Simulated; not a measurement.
# The cost of calculations on CaCuO2

The system is a crystal of composition CaCuO2. A run at the r²SCAN level (4 atoms, 12×12×14 k mesh) needed 27 s, on 1 thread of an Intel Xeon Platinum 8375C (Ice Lake).

Cell: 4 atoms, space group P4/mmm, edges of 3.897, 3.897 and 3.211 Å, angles of 90°, 12.19 Å³ per atom. Single points with forces and stress, run with an electronic-structure code. Settings: a 12×12×14 k mesh; no spin polarisation.

| Method | Basis | Gap (eV) | Pressure (GPa) | Wall time | Hardware | Notes |
| --- | --- | --- | --- | --- | --- | --- |
| PBE+U | PAW, 420 eV | none | −0.7 | 25 s | 1 thread, Arm Neoverse V2 | U = 4 eV on Cu; also populations |
| r²SCAN | PAW, 500 eV | none | −6.4 | 27 s | 1 thread, Intel Xeon Platinum 8375C (Ice Lake) |  |

No cost ratio is given, since the runs differ in hardware and settings.

The r²SCAN run was launched with `dft run input.yaml --threads 1 --pin off --max-ram 2560MiB --backend cpu --events-out ev --progress --plain --runs-dir out`.

Times are wall-clock times, each measured once on a host shared with other jobs, which makes it rough. The times of the program are those of a development build of December 2026. Results belong to these settings; their convergence is not shown here.
